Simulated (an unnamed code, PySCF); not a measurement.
C3H6O2 at 10 levels of theory: results, times and hardware

C3H6O2 (SMILES COCC=O) has 11 atoms, and is taken here as neutral and with spin multiplicity 1. A run at the CCSD(T)/def2-TZVPP level (239 basis functions) took 39 s in the unnamed code, on 4 threads of an Intel Xeon 6975P-C (Granite Rapids).

Neighbour distances: C–O 1.20 to 1.40 Å, C–C 1.51 Å, C–H 1.09 to 1.11 Å. Single points, run with the unnamed code. Each run used 4 threads of an Intel Xeon 6975P-C (Granite Rapids).

Method     Basis                       Energy (hartree)  Correlation energy (hartree)  HOMO–LUMO gap (eV)  Dipole (D)  Wall time  Notes
PBE-D4     def2-TZVPP (239 functions)  −268.14075        –                             3.89                2.83        1.4 s      also forces
r²SCAN-D4  def2-TZVPP (239 functions)  −268.30459        –                             4.45                2.94        2.2 s      also forces
PBE0-D4    def2-TZVPP (239 functions)  −268.15117        –                             6.70                –           1.5 s
ωB97M-V    def2-TZVPP (239 functions)  −268.34771        –                             11.44               2.98        4.6 s      also forces
ωB97X-V    def2-TZVPP (239 functions)  −268.36692        –                             11.61               –           3.3 s
B2PLYP     def2-TZVPP (239 functions)  −268.24630        –                             –                   –           3.2 s      5 frozen orbitals
MP2        def2-QZVPP (465 functions)  −267.94807        −1.03344                      –                   –           14 s       5 frozen orbitals
CCSD(T)    def2-TZVPP (239 functions)  −267.93635        −1.03432                      –                   –           39 s       5 frozen orbitals

With matching settings and hardware, r²SCAN-D4/def2-TZVPP took about 1.5 times as long as PBE-D4/def2-TZVPP, and ωB97M-V/def2-TZVPP about 3.2 times. No ratio to PBE-D4/def2-TZVPP is drawn for the other higher levels, since the runs differ in settings.

Another geometry was used too. Neighbour distances: C–O 1.20 to 1.41 Å, C–C 1.51 Å, C–H 1.09 to 1.11 Å. Single points with forces, computed with PySCF 2.14.0. Hardware for each run: 1 thread of an Intel Xeon at 2.5 GHz (Skylake/Cascade Lake).

Method  Basis                      Energy (hartree)  Correlation energy (hartree)  HOMO–LUMO gap (eV)  Dipole (D)  Notes
PBE     def2-TZVP (191 functions)  −268.13147        –                             3.56                2.01
B3LYP   6-311G** (126 functions)   −268.41659        –                             5.86                1.99
MP2     6-311G** (126 functions)   −267.68178        −0.82431                      –                   –           5 frozen orbitals

The CCSD(T)/def2-TZVPP run was launched with:
    dft run in.yaml --threads 4 --pin off --events-out ev --progress --plain --max-ram 10444MiB

Each time is the wall time of a single run on a host shared with other jobs, which makes it rough. The times of the unnamed code are those of a development build of December 2026. Unless noted, its times include a search for a lower state from other starts. Results belong to these settings; their convergence is not shown here.
